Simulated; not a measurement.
# Timings for Cs3C: PBE and r²SCAN

The system is a crystal of composition Cs3C. A run at the r²SCAN level (4 atoms, 4×4×4 k mesh) needed 3.7 s, on 1 thread of an Intel Xeon 6975P-C (Granite Rapids).

Cell: 4 atoms, space group Pm-3m, edges of 5.201 Å, angles of 90°, 35.17 Å³ per atom. Single points with forces and stress, computed with an electronic-structure code. Settings: a 4×4×4 k mesh; no spin polarisation. Each one ran with 1 thread of an Intel Xeon 6975P-C (Granite Rapids).

| Method | Basis | Gap (eV) | Pressure (GPa) | Wall time |
| --- | --- | --- | --- | --- |
| PBE | PAW, 420 eV | none | 1.8 | 1.1 s |
| r²SCAN | PAW, 500 eV | none | 1.0 | 3.7 s |

No ratio is drawn from the two times, since the runs differ in settings.

The starting cell is the same as above. Relaxation of cell and atoms, run with an electronic-structure code. Further output: populations. Settings: plane waves to 500 eV with PAW; a 10×10×10 k mesh; spin-polarised. r²SCAN took 3.4 min on 1 thread of an Intel Xeon 6975P-C (Granite Rapids). Result: relaxed volume 43.82 Å³/atom, no gap, net moment 1.20 μB.

The r²SCAN (single point) run was launched with `dft run input.yaml --threads 1 --pin off --max-ram 2560MiB --backend cpu --events-out ev --progress --plain --runs-dir out`.

Times are wall-clock times, each measured once on a shared host, where other jobs can slow it. The program was a development build of December 2026, and later builds may differ in speed. With spin, its times can include a search for a lower state. Some runs may not have reached the lowest state. Results belong to these settings; their convergence is not shown here.
